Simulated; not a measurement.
# Timings for C2H9NOSi: PBE, CCSD(T) and more

C2H9NOSi (SMILES CN[SiH](C)O) has 14 atoms, and is taken here as neutral and with spin multiplicity 1. A run at the CCSD(T)/def2-TZVPP level (292 basis functions) finished in 5.6 min, on 4 threads of an Arm Neoverse V1. Every run below took under ten minutes.

Neighbour distances include: Si–O 1.65 Å, Si–N 1.71 Å, Si–C 1.86 Å, C–N 1.45 Å. Single points, run with an electronic-structure code. Hardware for each run: 4 threads of an Arm Neoverse V1.

| Method | Basis | Energy (hartree) | Correlation energy (hartree) | HOMO–LUMO gap (eV) | Dipole (D) | Wall time | Notes |
| --- | --- | --- | --- | --- | --- | --- | --- |
| PBE-D4 | def2-TZVPP (292 functions) | −500.87319 | – | 5.44 | 1.72 | 3.2 s | also forces |
| r²SCAN-D4 | def2-TZVPP (292 functions) | −501.14030 | – | 6.37 | 1.74 | 6.0 s | also forces |
| B3LYP-D4 | def2-TZVPP (292 functions) | −501.32978 | – | 7.09 | 1.76 | 6.0 s | also forces |
| PBE0-D4 | def2-TZVPP (292 functions) | −500.92331 | – | 7.66 | – | 3.8 s |  |
| ωB97X-V | def2-TZVPP (292 functions) | −501.17270 | – | 11.97 | – | 9.5 s |  |
| B2PLYP | def2-TZVPP (292 functions) | −500.99299 | – | – | – | 7.0 s | 9 frozen orbitals |
| MP2 | def2-QZVPP (568 functions) | −500.43230 | −1.00057 | – | – | 35 s | 9 frozen orbitals |
| CCSD(T) | def2-TZVPP (292 functions) | −500.42766 | −1.01589 | – | – | 5.6 min | 9 frozen orbitals |

With matching settings and hardware, r²SCAN-D4/def2-TZVPP took about 1.9 times as long as PBE-D4/def2-TZVPP, and B3LYP-D4/def2-TZVPP about 1.9 times. No ratio to PBE-D4/def2-TZVPP is drawn for the other higher levels, since the runs differ in settings.

The CCSD(T)/def2-TZVPP run was launched with `dft run in.yaml --threads 4 --pin off --events-out ev --progress --plain --max-ram 10444MiB`.

Times are wall-clock times, each measured once on a shared host, where other jobs can slow it. The program was a development build of December 2026, and later builds may differ in speed. Unless noted, its times include a search for a lower state from other starts. Results belong to these settings; their convergence is not shown here.
